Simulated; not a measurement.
How long does PBE0 take for C5H5BBrP?

C5H5BBrP (SMILES Bc1ccc(Br)cp1) has 13 atoms, and is taken here as neutral and with spin multiplicity 3, which need not be its ground state. A run at the PBE0/def2-SVPD level (225 basis functions) needed 31 s, on 2 threads of an Intel Xeon 6975P-C (Granite Rapids).

Neighbour distances include: C–Br 1.91 Å, C–P 1.75 to 1.77 Å, C–C 1.40 to 1.42 Å, B–C 1.54 Å. Single point, computed with an electronic-structure code. Settings: def2-SVPD (225 functions); unrestricted. PBE0 took 31 s on 2 threads of an Intel Xeon 6975P-C (Granite Rapids). Result: energy −3132.50710 hartree.

Another geometry was used too. Neighbour distances include: C–Br 1.92 Å, C–P 1.74 to 1.76 Å, C–C 1.37 to 1.40 Å, B–C 1.54 Å. Single point, run with an electronic-structure code. Settings: def2-SVP (159 functions); unrestricted; no search from other starts. r²SCAN-D4 took 6.6 s on 2 threads of an Intel Xeon 6975P-C (Granite Rapids). Result: energy −3133.02350 hartree.

The PBE0/def2-SVPD run was launched with:
    dft run input.yaml --threads 2 --pin off --max-ram 5220MiB --events-out events.jsonl --progress --plain --runs-dir runs

Times are wall-clock times, each measured once on a host shared with other jobs, which makes it rough. The program was a development build of December 2026, and later builds may differ in speed. Unless noted, its times include a search for a lower state from other starts. Results belong to these settings; their convergence is not shown here.
